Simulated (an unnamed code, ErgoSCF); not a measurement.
# What HF and PBE0 cost for SiNH2F

SiNH2F has 5 atoms, and is taken here with a charge of −1 and with spin multiplicity 2. A run at the PBE0/def2-TZVPD level (138 basis functions) finished in 2.3 s in the unnamed code, on 1 thread of an Intel Xeon Platinum 8488C (Sapphire Rapids). Every run below took under a minute.

Neighbour distances: Si–F 1.66 Å, Si–N 1.71 Å, N–H 1.01 to 1.02 Å. Single point, computed with the unnamed code. Settings: def2-TZVPD (138 functions); unrestricted; no search from other starts. PBE0 took 2.3 s on 1 thread of an Intel Xeon Platinum 8488C (Sapphire Rapids). Result: energy −445.13465 hartree.

Another geometry was used too. Neighbour distances: Si–F 1.62 Å, Si–N 1.70 Å, N–H 1.01 Å. Single point, run with ErgoSCF 3.8. Settings: 6-31G* (50 functions); unrestricted. HF took 18 s on 1 thread of an Arm Neoverse V1. Result: energy −443.96104 hartree.

The PBE0/def2-TZVPD run was launched with `dft run input.yaml --threads 1 --pin off --max-ram 2610MiB --events-out events.jsonl --progress --plain --runs-dir runs`.

Times are wall-clock times, each measured once on a shared host, where other jobs can slow it. The unnamed code was a development build of December 2026, and later builds may differ in speed. The results hold for the settings shown, and need not be converged.
